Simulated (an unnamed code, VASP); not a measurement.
The cost of calculations on Ge5Si19O48

The system is a periodic cell of composition Ge5Si19O48. A run at the HSE06 level (72 atoms, 1×1×1 k mesh) finished in 12 min in VASP, on one NVIDIA H100 GPU and 4 MPI ranks on an AMD EPYC 7R13 (Zen 3).

Cell: 72 atoms, space group P1, edges of 8.488, 8.487 and 8.166 Å, angles of 90°, 8.17 Å³ per atom. Single point with forces, stress and fields on a grid, computed with VASP 6.6.1. Settings: plane waves to 520 eV with PAW (Ge_d, O, Si); a 1×1×1 k mesh; no spin polarisation. HSE06 (PRECFOCK = Fast) took 12 min on one NVIDIA H100 GPU and 4 MPI ranks on an AMD EPYC 7R13 (Zen 3). Result: gap 6.18 eV, pressure −4.9 GPa, largest force 0.221 eV/Å.

The time of HSE06 includes a first step with PBE, which took 1.9 min. A busy host probably lengthened the run of HSE06.

Starting cell: 72 atoms, space group P1, edges of 8.477, 8.477 and 8.153 Å, angles of 90°, 8.14 Å³ per atom. Relaxation of the atoms and part of the cell, run with the unnamed code. Further output: populations. Settings: plane waves to 420 eV with PAW; a 1×1×1 shifted k mesh; no spin polarisation; symmetry off; PBEsol. Result: relaxed volume 8.17 Å³/atom, gap 4.98 eV.

Each step of the HSE06 run was launched with:
    mpirun -np 4 vasp_gam > vasp.out

Times are wall-clock times, each measured once on a host shared with other jobs, which makes it rough. Other jobs may have used the GPU too. Gaps are read on the k mesh, which can miss the band edges. The 1×1×1 mesh is coarse, and a denser one would cost more. The results hold for the settings shown, and need not be converged.
